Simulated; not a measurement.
The cost of calculations on SiHSO

SiHSO has 4 atoms, and is taken here with a charge of +1 and with spin multiplicity 1. A run at the CCSD(T)/def2-TZVPP level (129 basis functions) finished in 8.0 s, on 2 threads of an Arm Neoverse V2. Every run below took under ten seconds.

Neighbour distances: Si–S 2.09 Å, S–O 1.78 Å, Si–O 1.89 Å, O–H 0.98 Å. Single points, computed with an electronic-structure code. Settings: def2-TZVPP (129 functions). Each one ran with 2 threads of an Arm Neoverse V2.

Method     Energy (hartree)  Correlation energy (hartree)  HOMO–LUMO gap (eV)  Wall time  Notes
PBE-D4     −762.85583        –                             –                   1.1 s
r²SCAN-D4  −763.14460        –                             –                   2.6 s
B3LYP-D4   −763.27961        –                             –                   1.6 s
PBE0-D4    −762.90042        –                             5.36                1.5 s
ωB97M-V    −763.18992        –                             –                   4.9 s
CCSD(T)    −762.19332        −0.54034                      –                   8.0 s      11 frozen orbitals

With matching settings and hardware, r²SCAN-D4 took about 2.3 times as long as PBE-D4, ωB97M-V about 4.4 times and CCSD(T) about 7.2 times.

The CCSD(T) run was launched with:
    dft run in.yaml --threads 2 --pin off --events-out ev --progress --plain --max-ram 4352MiB

Each time is the wall time of a single run on a host shared with other jobs, which makes it rough. The times of the program are those of a development build of December 2026. Unless noted, its times include a search for a lower state from other starts. The results hold for the settings shown, and need not be converged.
